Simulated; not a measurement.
Timings for CHB2: PBE, CCSD(T) and more

CHB2 has 4 atoms, and is taken here with a charge of +1 and with spin multiplicity 1. A run at the CCSD(T)/def2-TZVPP level (107 basis functions) needed 2.4 s, on 2 threads of an Arm Neoverse V1. Every run below took under ten seconds.

Neighbour distances: B–C 1.36 to 1.44 Å, B–B 1.79 Å, B–H 1.18 Å. Single points, computed with an electronic-structure code. Settings: def2-TZVPP (107 functions). Each run used 2 threads of an Arm Neoverse V1.

Method     Energy (hartree)  Correlation energy (hartree)  HOMO–LUMO gap (eV)  Wall time  Notes
PBE-D4     −87.74357         –                             –                   0.65 s
r²SCAN-D4  −87.81206         –                             –                   1.2 s
B3LYP-D4   −87.87992         –                             –                   0.75 s
PBE0-D4    −87.74561         –                             3.48                0.65 s
ωB97M-V    −87.83629         –                             –                   2.5 s
CCSD(T)    −87.65690         −0.35681                      –                   2.4 s      3 frozen orbitals

With matching settings and hardware, ωB97M-V took about 2.0 times as long as r²SCAN-D4, and CCSD(T) about 1.9 times. No ratio to r²SCAN-D4 is drawn for B3LYP-D4 or PBE0-D4, because of a very short run.

The CCSD(T) run was launched with:
    dft run in.yaml --threads 2 --pin off --events-out ev --progress --plain --max-ram 4352MiB

Times are wall-clock times, each measured once on a host shared with other jobs, which makes it rough. The program was a development build of December 2026, and later builds may differ in speed. Unless noted, its times include a search for a lower state from other starts. Results belong to these settings; their convergence is not shown here.
